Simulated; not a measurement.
# The cost of calculations on Ga2H2Cl2F2

Ga2H2Cl2F2 has 8 atoms, and is taken here as neutral and with spin multiplicity 1. A run at the r²SCAN-D4/def2-SVP level (138 basis functions) finished in 3.6 s, on 2 threads of an Arm Neoverse V2. Every run below took under ten seconds.

Neighbour distances include: Ga–Ga 2.68 Å, Ga–Cl 2.06 to 2.60 Å, Ga–F 1.81 Å, Ga–H 1.53 Å. Single points, run with an electronic-structure code. Each one ran with 2 threads of an Arm Neoverse V2.
- r²SCAN-D4 (def2-SVP, 138 functions; no search from other starts): 3.6 s; energy −4970.05684 hartree, HOMO–LUMO gap 3.87 eV
- HF (STO-3G, 66 functions): 0.95 s; energy −4908.17620 hartree

No cost ratio is given, since the runs differ in settings.

The r²SCAN-D4/def2-SVP run was launched with `dft run input.yaml --threads 2 --pin off --max-ram 6090MiB --events-out events.jsonl --progress --plain --runs-dir runs`.

Times are wall-clock times, each measured once on a host shared with other jobs, which makes it rough. The program was a development build of December 2026, and later builds may differ in speed. Unless noted, its times include a search for a lower state from other starts. The results hold for the settings shown, and need not be converged.
